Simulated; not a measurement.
# MgBH4O at 6 levels of theory: results, times and hardware

MgBH4O has 7 atoms, and is taken here with a charge of +1 and with spin multiplicity 1. A run at the CCSD(T)/def2-TZVPP level (150 basis functions) finished in 28 s, on 2 threads of an Arm Neoverse V1.

Neighbour distances include: Mg–O 1.71 Å, Mg–B 2.44 Å, Mg–H 2.13 Å, O–H 0.95 Å. Single points, computed with an electronic-structure code. Settings: def2-TZVPP (150 functions). Each one ran with 2 threads of an Arm Neoverse V1.

| Method | Energy (hartree) | Correlation energy (hartree) | HOMO–LUMO gap (eV) | Wall time | Notes |
| --- | --- | --- | --- | --- | --- |
| PBE-D4 | −302.06641 | – | – | 2.1 s |  |
| r²SCAN-D4 | −302.24269 | – | – | 3.1 s |  |
| B3LYP-D4 | −302.36165 | – | – | 1.9 s |  |
| PBE0-D4 | −302.09684 | – | 3.54 | 1.8 s |  |
| ωB97M-V | −302.26743 | – | – | 6.5 s |  |
| CCSD(T) | −301.87121 | −0.58268 | – | 28 s | 3 frozen orbitals |

On like hardware and at like settings, r²SCAN-D4 took about 1.5 times as long as PBE-D4, ωB97M-V about 3.1 times and CCSD(T) about 13 times.

The CCSD(T) run was launched with `dft run in.yaml --threads 2 --pin off --events-out ev --progress --plain --max-ram 4352MiB`.

Each time is the wall time of a single run on a shared host, where other jobs can slow it. The times of the program are those of a development build of December 2026. Unless noted, its times include a search for a lower state from other starts. The results hold for the settings shown, and need not be converged.
